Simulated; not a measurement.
# Timings for CH5BiO: PBE, PBE0 and more

CH5BiO has 8 atoms, and is taken here with a charge of +1 and with spin multiplicity 2. A run at the PBE0-D4/def2-TZVP level (142 basis functions) finished in 5.5 s, on 4 threads of an Arm Neoverse V1, building on an earlier run. Every run below took under ten seconds.

Neighbour distances: Bi–O 2.09 Å, C–O 1.41 Å, Bi–H 1.80 Å, C–H 1.09 to 1.10 Å. Single points, computed with an electronic-structure code. Settings: def2-TZVP (142 functions); unrestricted; no search from other starts; core potential; started from an earlier run. Each run used 4 threads of an Arm Neoverse V1.
- PBE-D4: 2.5 s; energy −330.54597 hartree
- r²SCAN-D4: 9.5 s; energy −330.68558 hartree
- PBE0-D4: 5.5 s; energy −330.51483 hartree

No ratio to PBE-D4 is drawn for r²SCAN-D4 or PBE0-D4, because of a start from an earlier run.

The PBE0-D4 run was launched with `dft run in.yaml --threads 4 --pin off --events-out ev --progress --plain --max-ram 3916MiB`.

Times are wall-clock times, each measured once on a host shared with other jobs, which makes it rough. The times of the program are those of a development build of December 2026. The results hold for the settings shown, and need not be converged.
